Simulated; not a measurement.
Timings for Zr3Ti: PBE and r²SCAN

The system is a crystal of composition Zr3Ti. A run at the r²SCAN level (4 atoms, 10×10×14 k mesh) needed 2.0 min, on 1 thread of an Intel Xeon at 2.7 GHz. Every run below took under five minutes.

Cell: 4 atoms, space group Pm-3m, edges of 4.430, 4.430 and 4.436 Å, angles of 90°, 21.76 Å³ per atom. Single points with forces, stress, bands on a path, DOS, Bader charges and populations, computed with an electronic-structure code. Settings: a 10×10×14 k mesh; no spin polarisation. Hardware for each run: 1 thread of an Intel Xeon at 2.7 GHz.

Method  Basis        Gap (eV)  Pressure (GPa)  Wall time  Notes
PBE     PAW, 420 eV  none      0.0             81 s
r²SCAN  PAW, 500 eV  none      0.3             2.0 min    also fields on a grid

No cost ratio is given, since the runs differ in settings.

The r²SCAN run was launched with:
    dft run input.yaml --threads 1 --pin off --max-ram 2560MiB --backend cpu --events-out ev --progress --plain --runs-dir out

Times are wall-clock times, each measured once on a shared host, where other jobs can slow it. The program was a development build of December 2026, and later builds may differ in speed. The results hold for the settings shown, and need not be converged.
